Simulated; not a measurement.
# C20H16MnN4: results and run times by method

C20H16MnN4 has 41 atoms, and is taken here with a charge of +2 and with spin multiplicity 2. A run at the RPA@PBE/def2-SVP level (447 basis functions) finished in 25 s, on one NVIDIA H100 GPU and 2 threads of an AMD EPYC 7R13 (Zen 3), building on an earlier run. Every run below took under a minute.

Neighbour distances: Mn–N 1.99 to 2.00 Å, C–N 1.35 to 1.37 Å, C–C 1.39 to 1.47 Å, C–H 1.09 Å. Single points, run with an electronic-structure code. Settings: unrestricted; no search from other starts. Each one ran with one NVIDIA H100 GPU and 2 threads of an AMD EPYC 7R13 (Zen 3).

| Method | Basis | Energy (hartree) | Correlation energy (hartree) | Wall time | Notes |
| --- | --- | --- | --- | --- | --- |
| PBE-D4 | def2-TZVP (885 functions) | −2140.30556 | – | 30 s | density fitting; started from an earlier run |
| r²SCAN-D4 | def2-TZVP (885 functions) | −2141.15775 | – | 40 s | density fitting; started from an earlier run |
| HF | STO-3G (154 functions) | −2109.84272 | – | 5.5 s |  |
| BHLYP-D4 | def2-TZVP (885 functions) | −2141.13289 | – | 35 s | density fitting; started from an earlier run |
| PBE0-D4 | def2-TZVP (885 functions) | −2140.36392 | – | 51 s | density fitting; started from an earlier run |
| PBE-QIDH | def2-TZVP (885 functions) | −2139.95836 | – | 51 s | 29 frozen orbitals; density fitting; started from an earlier run |
| MP2 | def2-SVP (447 functions) | −2136.33201 | −3.32222 | 19 s | 29 frozen orbitals; started from an earlier run |
| RPA@PBE | def2-SVP (447 functions) | −2138.15416 | −5.44710 | 25 s | 29 frozen orbitals; started from an earlier run |

No ratio to PBE-D4/def2-TZVP is drawn for the higher levels, because of different settings or a start from an earlier run. ⟨S²⟩ of the unrestricted determinant reaches 5.34, against 0.75 for a pure spin state.

The RPA@PBE/def2-SVP run was launched with `dft run in.yaml --threads 2 --pin off --events-out ev --progress --plain --max-ram 22528MiB --backend cuda --devices 0, --max-vram 18GiB`.

Each time is the wall time of a single run on a shared host, where other jobs can slow it. Other jobs may have used the GPU too. The program was a development build of December 2026, and later builds may differ in speed. Results belong to these settings; their convergence is not shown here.
